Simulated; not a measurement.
# The cost of calculations on C5H6O3

C5H6O3 (SMILES O=COC1=COCC1) has 14 atoms, and is taken here as neutral and with spin multiplicity 1. A run at the r²SCAN-D4/def2-SVP level (142 basis functions) took 2.1 s, on 4 threads of an Arm Neoverse V1. Every run below took under ten seconds.

Neighbour distances: C–O 1.20 to 1.43 Å, C–C 1.33 to 1.54 Å, C–H 1.07 to 1.10 Å. Single points, run with an electronic-structure code. Hardware for each run: 4 threads of an Arm Neoverse V1.
- r²SCAN-D4 (def2-SVP, 142 functions; no search from other starts): 2.1 s; energy −419.23628 hartree
- HF (STO-3G, 46 functions): 0.20 s; energy −412.00582 hartree

No ratio is drawn from the two times, since the runs differ in settings.

The r²SCAN-D4/def2-SVP run was launched with `dft run input.yaml --threads 4 --pin off --max-ram 7830MiB --events-out events.jsonl --progress --plain --runs-dir runs`.

Each time is the wall time of a single run on a host shared with other jobs, which makes it rough. The times of the program are those of a development build of December 2026. Unless noted, its times include a search for a lower state from other starts. Results belong to these settings; their convergence is not shown here.
